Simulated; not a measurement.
# B2NH: results and run times by method

B2NH has 4 atoms, and is taken here with a charge of +1 and with spin multiplicity 2. A run at the CCSD(T)/def2-QZVPP level (201 basis functions) finished in 16 s, on 4 threads of an Intel Xeon 6975P-C (Granite Rapids). Every run below took under a minute.

Neighbour distances: B–N 1.26 to 1.37 Å, B–H 1.17 Å. Single points, run with an electronic-structure code. Settings: unrestricted.

| Method | Basis | Energy (hartree) | Correlation energy (hartree) | Wall time | Hardware | Notes |
| --- | --- | --- | --- | --- | --- | --- |
| BLYP | def2-QZVPP (201 functions) | −104.69279 | – | 3.1 s | 1 thread, Intel Xeon 6975P-C (Granite Rapids) |  |
| PBE | def2-QZVPP (201 functions) | −104.56472 | – | 2.7 s | 1 thread, Intel Xeon 6975P-C (Granite Rapids) |  |
| B97M-V | def2-QZVPP (201 functions) | −104.72663 | – | 7.0 s | 1 thread, Intel Xeon 6975P-C (Granite Rapids) |  |
| r²SCAN | def2-QZVPP (201 functions) | −104.65144 | – | 3.6 s | 1 thread, Intel Xeon 6975P-C (Granite Rapids) |  |
| HF | def2-QZVPP (201 functions) | −104.12716 | – | 2.6 s | 1 thread, Intel Xeon 6975P-C (Granite Rapids) |  |
| B3LYP | def2-QZVPP (201 functions) | −104.72455 | – | 3.4 s | 1 thread, Intel Xeon 6975P-C (Granite Rapids) |  |
| PBE0 | def2-QZVPP (201 functions) | −104.57418 | – | 3.2 s | 1 thread, Intel Xeon 6975P-C (Granite Rapids) |  |
| ωB97M-V | def2-QZVPP (201 functions) | −104.67624 | – | 6.5 s | 1 thread, Intel Xeon 6975P-C (Granite Rapids) |  |
| B2PLYP | def2-QZVPP (201 functions) | −104.63372 | – | 10 s | 1 thread, Intel Xeon 6975P-C (Granite Rapids) | 3 frozen orbitals |
| CCSD(T) | def2-TZVPP (107 functions) | −104.46132 | −0.33865 | 3.7 s | 1 × NVIDIA H100 + 2 threads, AMD EPYC 7R13 (Zen 3) | 3 frozen orbitals |
| CCSD(T) | def2-QZVPP (201 functions) | −104.48590 | −0.35874 | 16 s | 4 threads, Intel Xeon 6975P-C (Granite Rapids) | 3 frozen orbitals |

No ratio to PBE/def2-QZVPP is drawn for the higher levels, because of different hardware or settings or searches for a lower state.

The CCSD(T)/def2-QZVPP run was launched with `dft run in.yaml --threads 4 --pin off --events-out ev --progress --plain --max-ram 9574MiB`.

Each time is the wall time of a single run on a shared host, where other jobs can slow it. Other jobs may have used the GPU too. The program was a development build of December 2026, and later builds may differ in speed. Unless noted, its times include a search for a lower state from other starts. Results belong to these settings; their convergence is not shown here.
